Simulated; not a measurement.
# What HF and r²SCAN cost for C7H7N

C7H7N (SMILES C1=CC2C=NCC2=C1) has 15 atoms, and is taken here as neutral and with spin multiplicity 1. A run at the r²SCAN-D4/def2-SVP level (147 basis functions) finished in 2.3 s, on 4 threads of an Arm Neoverse V1. Every run below took under ten seconds.

Neighbour distances: C–N 1.26 to 1.46 Å, C–C 1.34 to 1.51 Å, C–H 1.07 to 1.10 Å. Single points, run with an electronic-structure code. Hardware for each run: 4 threads of an Arm Neoverse V1.
- r²SCAN-D4 (def2-SVP, 147 functions; no search from other starts): 2.3 s; energy −325.20293 hartree
- HF (STO-3G, 47 functions): 0.22 s; energy −319.56089 hartree

No ratio is drawn from the two times, since the runs differ in settings.

The r²SCAN-D4/def2-SVP run was launched with `dft run input.yaml --threads 4 --pin off --max-ram 7830MiB --events-out events.jsonl --progress --plain --runs-dir runs`.

Times are wall-clock times, each measured once on a shared host, where other jobs can slow it. The program was a development build of December 2026, and later builds may differ in speed. Unless noted, its times include a search for a lower state from other starts. Results belong to these settings; their convergence is not shown here.
